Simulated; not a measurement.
# TlAs: results and run times by method

The system is a crystal of composition TlAs. A run at the r²SCAN level (4 atoms, 10×10×6 k mesh) needed 40 s, on 1 thread of an Intel Xeon Platinum 8259CL (Cascade Lake). Every run below took under five minutes.

Starting cell: 4 atoms, space group P4/nmm, edges of 4.821, 4.821 and 4.467 Å, angles of 90°, 25.96 Å³ per atom. Relaxation of cell and atoms, computed with an electronic-structure code. Settings: plane waves to 420 eV with PAW; a 10×10×10 k mesh; no spin polarisation. PBE took 2.6 min on 1 thread of an Intel Xeon Platinum 8259CL (Cascade Lake). Result: relaxed volume 26.04 Å³/atom, no gap.

Another cell: 4 atoms, space group P4/nmm, edges of 3.957, 3.957 and 7.867 Å, angles of 90°, 30.80 Å³ per atom. Single point with forces and stress, computed with an electronic-structure code. Settings: plane waves to 500 eV with PAW; a 10×10×6 k mesh; no spin polarisation. r²SCAN took 40 s on 1 thread of an Intel Xeon Platinum 8259CL (Cascade Lake). Result: no gap, pressure −1.1 GPa, largest force 0.119 eV/Å.

The r²SCAN run was launched with `dft run input.yaml --threads 1 --pin off --max-ram 2560MiB --backend cpu --events-out ev --progress --plain --runs-dir out`.

Times are wall-clock times, each measured once on a shared host, where other jobs can slow it. The program was a development build of December 2026, and later builds may differ in speed. The results hold for the settings shown, and need not be converged.
